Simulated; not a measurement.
# The cost of calculations on COSZn

COSZn has 4 atoms, and is taken here as neutral and with spin multiplicity 1. A run at the r²SCAN-D4/def2-SVP level (77 basis functions) needed 3.3 s, on 1 thread of an Intel Xeon at 2.5 GHz (Skylake/Cascade Lake). Every run below took under ten seconds.

Neighbour distances: Zn–C 2.10 Å, S–O 1.73 Å, C–S 1.75 Å, C–O 1.32 Å. Single points, computed with an electronic-structure code. Each run used 1 thread of an Intel Xeon at 2.5 GHz (Skylake/Cascade Lake).

| Method | Basis | Energy (hartree) | Wall time | Notes |
| --- | --- | --- | --- | --- |
| r²SCAN-D4 | def2-SVP (77 functions) | −2290.19399 | 3.3 s | no search from other starts |
| HF | STO-3G (37 functions) | −2261.49024 | 5.7 s |  |

No cost ratio is given, since the runs differ in settings.

The r²SCAN-D4/def2-SVP run was launched with `dft run input.yaml --threads 1 --pin off --max-ram 2610MiB --events-out events.jsonl --progress --plain --runs-dir runs`.

Each time is the wall time of a single run on a host shared with other jobs, which makes it rough. The program was a development build of December 2026, and later builds may differ in speed. Unless noted, its times include a search for a lower state from other starts. Results belong to these settings; their convergence is not shown here.
